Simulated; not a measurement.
# The cost of calculations on CaMg3O4

The system is a periodic cell of composition CaMg3O4. A run at the HSE06 level (64 atoms, 1×1×1 k mesh) took 4.0 min, on 7 threads of an Arm Neoverse V2. Every run below took under five minutes.

Cell: 64 atoms, space group P2/c, edges of 8.759 Å, angles of 90°, 10.50 Å³ per atom. Single points with forces, populations and analysis of states, computed with an electronic-structure code. Settings: a 1×1×1 k mesh; no spin polarisation. Each one ran with 7 threads of an Arm Neoverse V2.

| Method | Basis | Gap (eV) | Largest force (eV/Å) | Wall time |
| --- | --- | --- | --- | --- |
| r²SCAN | PAW, 500 eV | 5.11 | 0.140 | 13 s |
| HSE06 | PAW, 420 eV | 5.99 | 0.118 | 4.0 min |

No cost ratio is given, since the runs differ in settings.

The HSE06 run was launched with `dft run in.yaml --threads 7 --pin off --max-ram 26600MiB --runs-dir r --events-out ev --progress --plain`.

Times are wall-clock times, each measured once on a host shared with other jobs, which makes it rough. The program was a development build of December 2026, and later builds may differ in speed. Gaps are read on the k mesh, which can miss the band edges. The 1×1×1 mesh is coarse, and a denser one would cost more. The results hold for the settings shown, and need not be converged.
